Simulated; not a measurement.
# The cost of calculations on C3H2Ca

C3H2Ca has 6 atoms, and is taken here as neutral and with spin multiplicity 3, which need not be its ground state. A run at the r²SCAN-D4/def2-SVP level (76 basis functions) needed 5.4 s, on 1 thread of an Arm Neoverse V1. Every run below took under ten seconds.

Neighbour distances: Ca–C 2.30 to 3.06 Å, C–C 1.36 to 1.56 Å, C–H 1.07 to 1.09 Å. Single points, run with an electronic-structure code. Settings: unrestricted. Each run used 1 thread of an Arm Neoverse V1.
- r²SCAN-D4 (def2-SVP, 76 functions; no search from other starts): 5.4 s; energy −792.65279 hartree
- HF (STO-3G, 30 functions): 0.66 s; energy −783.11462 hartree

No cost ratio is given, since the runs differ in settings. ⟨S²⟩ of the unrestricted determinant reaches 2.15, against 2.00 for a pure spin state.

The r²SCAN-D4/def2-SVP run was launched with `dft run input.yaml --threads 1 --pin off --max-ram 2610MiB --events-out events.jsonl --progress --plain --runs-dir runs`.

Each time is the wall time of a single run on a shared host, where other jobs can slow it. The program was a development build of December 2026, and later builds may differ in speed. Unless noted, its times include a search for a lower state from other starts. Results belong to these settings; their convergence is not shown here.
